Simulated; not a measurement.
# Timings for Sb2As2: PBE, PBE0 and more

Sb2As2 has 4 atoms, and is taken here with a charge of −1 and with spin multiplicity 2. A run at the PBE0-D4/def2-TZVPD level (220 basis functions) finished in 2.0 min, on 4 threads of an AMD EPYC 7R43 (Zen 3), building on an earlier run. Every run below took under five minutes.

Neighbour distances: Sb–Sb 2.80 Å, Sb–As 2.64 Å, As–As 2.45 Å. Single points, computed with an electronic-structure code. Settings: def2-TZVPD (220 functions); unrestricted; no search from other starts; core potential; started from an earlier run. Each run used 4 threads of an AMD EPYC 7R43 (Zen 3).

| Method | Energy (hartree) | Wall time |
| --- | --- | --- |
| PBE-D4 | −4951.75367 | 32 s |
| r²SCAN-D4 | −4952.58392 | 42 s |
| PBE0-D4 | −4951.89150 | 2.0 min |

No ratio to PBE-D4 is drawn for r²SCAN-D4 or PBE0-D4, because of a start from an earlier run. The highest filled level lies above zero in at least one run, where the extra charge is then held only by the finite basis.

The PBE0-D4 run was launched with `dft run in.yaml --threads 4 --pin off --events-out ev --progress --plain --max-ram 3916MiB`.

Each time is the wall time of a single run on a host shared with other jobs, which makes it rough. The times of the program are those of a development build of December 2026. Results belong to these settings; their convergence is not shown here.
